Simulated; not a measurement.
# C2H7NSi: results and run times by method

C2H7NSi (SMILES C=C(N)[SiH3]) has 11 atoms, and is taken here as neutral and with spin multiplicity 3, which need not be its ground state. A run at the BHLYP/ANO-RCC-VTZP level (222 basis functions) needed 24 s, on 2 threads of an AMD EPYC 7B13 (Zen 3). Every run below took under a minute.

Neighbour distances include: Si–C 1.87 Å, C–N 1.39 Å, C–C 1.34 Å, Si–H 1.48 to 1.49 Å. Single point with forces, run with an electronic-structure code. Settings: ANO-RCC-VTZP (222 functions); unrestricted. BHLYP took 24 s on 2 threads of an AMD EPYC 7B13 (Zen 3). Result: energy −425.15878 hartree, dipole 2.05 D.

Another geometry was used too. Neighbour distances include: Si–C 1.89 Å, C–N 1.39 Å, C–C 1.33 Å, Si–H 1.46 to 1.47 Å. Single point, computed with an electronic-structure code. Settings: def2-SVP (95 functions); unrestricted; no search from other starts. r²SCAN-D4 took 2.5 s on 2 threads of an Intel Xeon Platinum 8375C (Ice Lake). Result: energy −424.20197 hartree.

The BHLYP/ANO-RCC-VTZP run was launched with `dft run in.yaml --threads 2 --pin off --events-out ev --progress --plain --max-ram 4352MiB`.

Times are wall-clock times, each measured once on a shared host, where other jobs can slow it. The times of the program are those of a development build of December 2026. Unless noted, its times include a search for a lower state from other starts. Results belong to these settings; their convergence is not shown here.
